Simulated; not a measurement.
# What HF and r²SCAN cost for Si2NH3Cl

Si2NH3Cl (SMILES [SiH2]=[N+]=[SiH]Cl) has 7 atoms, and is taken here with a charge of +1 and with spin multiplicity 1. A run at the r²SCAN-D4/def2-SVP level (83 basis functions) took 1.4 s, on 2 threads of an Arm Neoverse V2. Every run below took under ten seconds.

Neighbour distances: Si–Cl 1.95 Å, Si–N 1.65 Å, Si–H 1.44 to 1.45 Å. Single points, computed with an electronic-structure code. Hardware for each run: 2 threads of an Arm Neoverse V2.
- r²SCAN-D4 (def2-SVP, 83 functions; no search from other starts): 1.4 s; energy −1095.02051 hartree, HOMO–LUMO gap 4.46 eV
- HF (STO-3G, 35 functions): 0.14 s; energy −1081.08761 hartree

No cost ratio is given, since the runs differ in settings.

The r²SCAN-D4/def2-SVP run was launched with `dft run input.yaml --threads 2 --pin off --max-ram 4350MiB --events-out events.jsonl --progress --plain --runs-dir runs`.

Times are wall-clock times, each measured once on a host shared with other jobs, which makes it rough. The program was a development build of December 2026, and later builds may differ in speed. Unless noted, its times include a search for a lower state from other starts. Results belong to these settings; their convergence is not shown here.
